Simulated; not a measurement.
# NaLuSe2 at 3 levels of theory: results, times and hardware

The system is a crystal of composition NaLuSe2. A run at the r²SCAN level (4 atoms, 10×10×10 k mesh) finished in 54 s, on 2 threads of an Arm Neoverse V2. Every run below took under a minute.

Cell: 4 atoms, space group R-3m, edges of 7.386 Å, angles of 32°, 25.10 Å³ per atom. Single points with forces, stress and populations, computed with an electronic-structure code. Settings: a 10×10×10 k mesh; no spin polarisation. Each one ran with 2 threads of an Arm Neoverse V2.

| Method | Basis | Gap (eV) | Pressure (GPa) | Largest force (eV/Å) | Wall time | Notes |
| --- | --- | --- | --- | --- | --- | --- |
| LDA | PAW, 420 eV | 1.77 | −4.3 | 0.307 | 18 s |  |
| PBEsol | PAW, 420 eV | 1.83 | −2.3 | 0.192 | 18 s |  |
| r²SCAN | PAW, 500 eV | 2.34 | −1.1 | 0.070 | 54 s | also fields on a grid |

No ratio to LDA is drawn for r²SCAN, since the runs differ in settings.

The r²SCAN run was launched with `dft run input.yaml --threads 2 --pin off --max-ram 2662MiB --backend cpu --events-out ev --progress --plain --runs-dir out`.

Each time is the wall time of a single run on a host shared with other jobs, which makes it rough. The program was a development build of December 2026, and later builds may differ in speed. Gaps are read on the k mesh, which can miss the band edges. The results hold for the settings shown, and need not be converged.
